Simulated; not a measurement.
# CH3AlF: results and run times by method

CH3AlF (SMILES F[CH-][AlH2]) has 6 atoms, and is taken here with a charge of −1 and with spin multiplicity 1. A run at the CCSD(T)/def2-TZVPPD level (176 basis functions) needed 26 s, on 2 threads of an Arm Neoverse V2. Every run below took under a minute.

Neighbour distances: Al–C 1.85 Å, C–F 1.41 Å, Al–H 1.62 Å, C–H 1.09 Å. Single points, computed with an electronic-structure code. Settings: def2-TZVPPD (176 functions). Each one ran with 2 threads of an Arm Neoverse V2.

| Method | Energy (hartree) | Correlation energy (hartree) | HOMO–LUMO gap (eV) | Wall time | Notes |
| --- | --- | --- | --- | --- | --- |
| PBE-D4 | −381.93123 | – | – | 1.4 s |  |
| r²SCAN-D4 | −382.11873 | – | – | 3.0 s |  |
| B3LYP-D4 | −382.25019 | – | – | 2.2 s |  |
| PBE0-D4 | −381.95143 | – | 3.43 | 1.9 s |  |
| ωB97M-V | −382.14424 | – | – | 7.0 s |  |
| CCSD(T) | −381.53926 | −0.57297 | – | 26 s | 7 frozen orbitals |

On like hardware and at like settings, r²SCAN-D4 took about 2.0 times as long as PBE-D4, ωB97M-V about 4.8 times and CCSD(T) about 18 times. The highest filled level lies above zero in at least one run, where the extra charge is then held only by the finite basis.

The CCSD(T) run was launched with `dft run in.yaml --threads 2 --pin off --events-out ev --progress --plain --max-ram 4352MiB`.

Each time is the wall time of a single run on a shared host, where other jobs can slow it. The program was a development build of December 2026, and later builds may differ in speed. Unless noted, its times include a search for a lower state from other starts. Results belong to these settings; their convergence is not shown here.
